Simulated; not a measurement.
How long does CCSD(T) take for KSiNH5?

KSiNH5 (SMILES N[SiH3].[K+]) has 8 atoms, and is taken here with a charge of +1 and with spin multiplicity 1. A run at the CCSD(T)/def2-TZVPPD level (206 basis functions) took 65 s, on 2 threads of an Arm Neoverse V2. Every run below took under five minutes.

Neighbour distances: Si–N 1.77 Å, Si–H 1.48 Å, N–H 1.02 Å. No bond of normal length joins K and SiNH5, which come within 3.49 Å. Single points, computed with an electronic-structure code. Settings: def2-TZVPPD (206 functions). Each one ran with 2 threads of an Arm Neoverse V2.

Method     Energy (hartree)  Correlation energy (hartree)  HOMO–LUMO gap (eV)  Wall time  Notes
PBE-D4     −946.62648        –                             –                   2.9 s
r²SCAN-D4  −946.97467        –                             –                   6.5 s
B3LYP-D4   −947.12206        –                             –                   4.1 s
PBE0-D4    −946.71273        –                             6.46                4.1 s
ωB97M-V    −946.98833        –                             –                   15 s
CCSD(T)    −945.93768        −0.56420                      –                   65 s       11 frozen orbitals

At the same numerical settings on the same kind of machine, r²SCAN-D4 took about 2.3 times as long as PBE-D4, ωB97M-V about 5.1 times and CCSD(T) about 23 times.

The CCSD(T) run was launched with:
    dft run in.yaml --threads 2 --pin off --events-out ev --progress --plain --max-ram 5222MiB

Times are wall-clock times, each measured once on a shared host, where other jobs can slow it. The program was a development build of December 2026, and later builds may differ in speed. Unless noted, its times include a search for a lower state from other starts. The results hold for the settings shown, and need not be converged.
